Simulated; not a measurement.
# GeSiH5OClF at 2 levels of theory: results, times and hardware

GeSiH5OClF has 10 atoms, and is taken here with a charge of +1 and with spin multiplicity 1. A run at the r²SCAN-D4/def2-SVP level (121 basis functions) took 1.3 s, on 2 threads of an Intel Xeon 6975P-C (Granite Rapids).

Neighbour distances include: Ge–Cl 2.12 Å, Ge–Si 2.65 Å, Ge–F 1.81 Å, Si–H 1.46 to 1.47 Å. No bond of normal length joins GeSiH3ClF and H2O, which come within 2.36 Å. Single points, run with an electronic-structure code. Each run used 2 threads of an Intel Xeon 6975P-C (Granite Rapids).
- r²SCAN-D4 (def2-SVP, 121 functions; no search from other starts): 1.3 s; energy −3003.78953 hartree, HOMO–LUMO gap 4.38 eV
- HF (STO-3G, 51 functions): 0.22 s; energy −2966.58414 hartree

No cost ratio is given, since the runs differ in settings.

The r²SCAN-D4/def2-SVP run was launched with `dft run input.yaml --threads 2 --pin off --max-ram 4350MiB --events-out events.jsonl --progress --plain --runs-dir runs`.

Times are wall-clock times, each measured once on a host shared with other jobs, which makes it rough. The program was a development build of December 2026, and later builds may differ in speed. Unless noted, its times include a search for a lower state from other starts. The results hold for the settings shown, and need not be converged.
